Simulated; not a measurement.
# What HF and PBE0 cost for C16H11NS

C16H11NS has 29 atoms, and is taken here with a charge of +1 and with spin multiplicity 2. A run at the PBE0/def2-SVP level (311 basis functions) took 40 s, on 8 threads of an Intel Xeon 6975P-C (Granite Rapids).

Neighbour distances: C–S 1.76 Å, C–N 1.39 to 1.42 Å, C–C 1.39 to 1.45 Å, C–H 1.09 to 1.10 Å. Single point, run with an electronic-structure code. Settings: def2-SVP (311 functions); unrestricted. PBE0 took 40 s on 8 threads of an Intel Xeon 6975P-C (Granite Rapids). Result: energy −1067.49106 hartree.

Another geometry was used too. Neighbour distances: C–S 1.75 to 1.76 Å, C–N 1.40 to 1.45 Å, C–C 1.35 to 1.48 Å, C–H 1.08 Å. Single point, run with an electronic-structure code. Settings: STO-3G (105 functions); unrestricted. HF took 8.7 s on 8 threads of an Intel Xeon 6975P-C (Granite Rapids). Result: energy −1051.67325 hartree.

⟨S²⟩ of the unrestricted determinant reaches 2.87, against 0.75 for a pure spin state.

The PBE0/def2-SVP run was launched with `dft run input.yaml --threads 8 --pin off --max-ram 20880MiB --events-out events.jsonl --progress --plain --runs-dir runs`.

Times are wall-clock times, each measured once on a shared host, where other jobs can slow it. The times of the program are those of a development build of December 2026. Unless noted, its times include a search for a lower state from other starts. Results belong to these settings; their convergence is not shown here.
